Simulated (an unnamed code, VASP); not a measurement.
# The cost of calculations on Cs2NaBiBr6

The system is a crystal of composition Cs2NaBiBr6.

Cell: 10 atoms, space group Fm-3m, edges of 8.238 Å, angles of 60°, 39.53 Å³ per atom. Single points with forces and stress, computed with the unnamed code. Settings: plane waves to 420 eV with PAW; a 4×4×4 k mesh; no spin polarisation.

| Method | Gap (eV) | Pressure (GPa) | Largest force (eV/Å) | Wall time | Hardware | Notes |
| --- | --- | --- | --- | --- | --- | --- |
| LDA | 2.87 | −2.3 | 0.145 | 25 s | 2 threads, Arm Neoverse V2 | also Bader charges and fields on a grid |
| PBE | 3.04 | 0.0 | 0.017 | 14 s | 1 thread, Intel Xeon Platinum 8375C (Ice Lake) |  |

No cost ratio is given, since the runs differ in hardware and settings.

Another cell: 10 atoms, space group Fm-3m, edges of 7.958 Å, angles of 60°, 35.63 Å³ per atom. Single point with forces and stress, run with VASP 6.6.1. Settings: plane waves to 520 eV with PAW (Bi_d, Br, Cs_sv, Na_pv); a 4×4×4 k mesh; no spin polarisation; r²SCAN with 1 MPI rank on an Intel Xeon 6975P-C (Granite Rapids). Result: gap 3.51 eV, pressure 1.1 GPa, largest force 0.010 eV/Å.

Each step of the r²SCAN run was launched with `mpirun -np 1 vasp_std > vasp.out`.

Times are wall-clock times, each measured once on a shared host, where other jobs can slow it. The unnamed code was a development build of December 2026, and later builds may differ in speed. Gaps are read on the k mesh, which can miss the band edges. The results hold for the settings shown, and need not be converged.
